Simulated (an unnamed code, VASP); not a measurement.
# Timings for TlSbO2: PBE, HSE06 and more

The system is a crystal of composition TlSbO2. A run at the HSE06 level (4 atoms, 6×6×6 k mesh) took 2.3 min in the unnamed code, on 4 threads of an Arm Neoverse V1.

Cell: 4 atoms, space group R-3m, edges of 6.787 Å, angles of 30°, 17.34 Å³ per atom. Single points with forces and stress, computed with the unnamed code. Settings: no spin polarisation.
- PBE (plane waves to 420 eV with PAW; 8×8×8 mesh; also bands on a path): 2.0 s on 4 threads of an Arm Neoverse V1; no gap, pressure 2.8 GPa, largest force 0.136 eV/Å
- r²SCAN (plane waves to 500 eV with PAW; 8×8×8 mesh; also bands on a path): 4.9 s on 4 threads of an Arm Neoverse V1; no gap, pressure 0.0 GPa, largest force 0.000 eV/Å
- HSE06 (plane waves to 420 eV with PAW; 6×6×6 mesh; also bands on a path and fields on a grid): 2.3 min on 4 threads of an Arm Neoverse V1; no gap, pressure −0.2 GPa, largest force 0.070 eV/Å
- PBE0 (plane waves to 420 eV with PAW; 6×6×6 mesh; also fields on a grid): 1.9 min on 2 threads of an Arm Neoverse V1; gap 0.53 eV, pressure −0.1 GPa, largest force 0.044 eV/Å

No ratio to PBE is drawn for r²SCAN, HSE06 or PBE0, since the runs differ in hardware or settings.

Starting cell: 4 atoms, space group R-3m, edges of 6.732 Å, angles of 30°, 16.94 Å³ per atom. Relaxation of cell and atoms, computed with VASP 6.6.1. Settings: plane waves to 660 eV with PAW (O, Sb, Tl_d); an 8×8×8 k mesh; no spin polarisation; r²SCAN+rVV10. Result: relaxed volume 17.00 Å³/atom, no gap.

Starting cell: 4 atoms, space group R-3m, edges of 6.787 Å, angles of 30°, 17.34 Å³ per atom. Relaxation of cell and atoms, computed with the unnamed code. Settings: plane waves to 420 eV with PAW; a 6×6×6 k mesh; no spin polarisation. HSE06 took 6.0 min on 2 threads of an Arm Neoverse V1. Result: relaxed volume 17.34 Å³/atom, gap 0.13 eV.

The HSE06 (single point) run was launched with `dft run input.yaml --threads 4 --pin off --max-ram 4608MiB --backend cpu --events-out ev --progress --plain --runs-dir out`.

Times are wall-clock times, each measured once on a host shared with other jobs, which makes it rough. The times of the unnamed code are those of a development build of December 2026. Gaps are read on the k mesh, which can miss the band edges. Results belong to these settings; their convergence is not shown here.
